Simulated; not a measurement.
# The cost of calculations on Mg2SeS

The system is a crystal of composition Mg2SeS. A run at the G₀W₀@PBE level (4 atoms, 4×4×4 k mesh) needed 12 min, on 2 threads of an Arm Neoverse V1.

Cell: 4 atoms, space group R-3m, edges of 6.540 Å, angles of 33.5°, 19.02 Å³ per atom. Single points, computed with an electronic-structure code. Settings: no spin polarisation.
- PBE (plane waves to 420 eV with PAW; 8×8×8 mesh; also forces, stress and bands on a path): 4.5 s on 2 threads of an Arm Neoverse V1; gap 1.99 eV, pressure 1.2 GPa, largest force 0.039 eV/Å
- r²SCAN (plane waves to 500 eV with PAW; 6×6×6 mesh; also forces and stress): 5.3 s on 2 threads of an Arm Neoverse V1; gap 2.66 eV, pressure 0.0 GPa, largest force 0.000 eV/Å
- HSE06 (plane waves to 420 eV with PAW; 4×4×4 mesh; also forces, stress, bands on a path and fields on a grid): 40 s on 4 threads of an Arm Neoverse V1; gap 2.89 eV, pressure −0.1 GPa, largest force 0.017 eV/Å
- G₀W₀@HSE06 (plane waves to 420 eV with PAW; 4×4×4 mesh; 286 empty bands; screening to 140 eV; contour deformation): 6.3 min on 2 threads of an Arm Neoverse V1; gap 3.69 eV
- G₀W₀@LDA (plane waves to 420 eV with PAW; 4×4×4 mesh; 286 empty bands; screening to 140 eV; contour deformation): 3.1 min on 2 threads of an Arm Neoverse V1; gap 3.15 eV
- G₀W₀@PBE (plane waves to 420 eV with PAW; 4×4×4 mesh; 525 empty bands; screening to 210 eV; contour deformation): 12 min on 2 threads of an Arm Neoverse V1; gap 3.36 eV

No ratio to PBE is drawn for the higher levels, since the runs differ in hardware or settings. The 3.69 eV of G₀W₀@HSE06 is a quasiparticle gap; its starting point has 2.89 eV.

The G₀W₀@PBE run was launched with `dft run input.yaml --threads 2 --pin off --max-ram 3686MiB --backend cpu --events-out ev --progress --plain --runs-dir out`.

Each time is the wall time of a single run on a host shared with other jobs, which makes it rough. The times of the program are those of a development build of December 2026. Gaps are read on the k mesh, which can miss the band edges. The results hold for the settings shown, and need not be converged.
